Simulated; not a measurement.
# What PBEsol and r²SCAN cost for P2S3

The system is a crystal of composition P2S3. A relaxation of cell and atoms at the r²SCAN+rVV10 level (10 atoms, 4×4×4 k mesh) finished in 5.1 min, on 4 threads of an Arm Neoverse V1.

Starting cell: 10 atoms, space group Cc, edges of 7.455, 7.455 and 6.142 Å, angles of 115.7°, 115.7° and 57.8°, 25.09 Å³ per atom. Relaxation of cell and atoms, computed with an electronic-structure code. Further output: fields on a grid. Settings: plane waves to 500 eV with PAW; a 4×4×4 k mesh; no spin polarisation. r²SCAN+rVV10 took 5.1 min on 4 threads of an Arm Neoverse V1. Result: relaxed volume 23.70 Å³/atom, gap 1.67 eV.

Starting cell: 10 atoms, space group Cc, edges of 11.639, 11.639 and 12.600 Å, angles of 116.9°, 116.9° and 59.7°, 125.73 Å³ per atom. Relaxation of cell and atoms, computed with an electronic-structure code. Further output: fields on a grid. Settings: plane waves to 420 eV with PAW; a 2×2×2 k mesh; no spin polarisation. PBEsol took 3.4 min on 4 threads of an Arm Neoverse V1. Result: relaxed volume 25.09 Å³/atom, gap 2.01 eV.

The r²SCAN+rVV10 run was launched with `dft run input.yaml --threads 4 --pin off --max-ram 4608MiB --backend cpu --events-out ev --progress --plain --runs-dir out`.

Times are wall-clock times, each measured once on a host shared with other jobs, which makes it rough. The times of the program are those of a development build of December 2026. Gaps are read on the k mesh, which can miss the band edges. The results hold for the settings shown, and need not be converged.
